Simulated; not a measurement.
# What r²SCAN and PBE0 cost for C2H3BF2

C2H3BF2 (SMILES C=CB(F)F) has 8 atoms, and is taken here as neutral and with spin multiplicity 3, which need not be its ground state. A run at the PBE0/def2-TZVPD level (218 basis functions) needed 13 s, on 1 thread of an Arm Neoverse V1.

Neighbour distances: B–F 1.33 to 1.34 Å, C–C 1.35 Å, B–C 1.55 Å, C–H 1.10 Å. Single point, computed with an electronic-structure code. Settings: def2-TZVPD (218 functions); unrestricted. PBE0 took 13 s on 1 thread of an Arm Neoverse V1. Result: energy −302.32828 hartree.

Another geometry was used too. Neighbour distances: B–F 1.32 Å, C–C 1.33 Å, B–C 1.55 Å, C–H 1.08 Å. Single point, computed with an electronic-structure code. Settings: def2-SVP (85 functions); unrestricted; no search from other starts. r²SCAN-D4 took 3.9 s on 1 thread of an Arm Neoverse V1. Result: energy −302.13822 hartree.

The PBE0/def2-TZVPD run was launched with `dft run input.yaml --threads 1 --pin off --max-ram 2610MiB --events-out events.jsonl --progress --plain --runs-dir runs`.

Times are wall-clock times, each measured once on a host shared with other jobs, which makes it rough. The program was a development build of December 2026, and later builds may differ in speed. Unless noted, its times include a search for a lower state from other starts. Results belong to these settings; their convergence is not shown here.
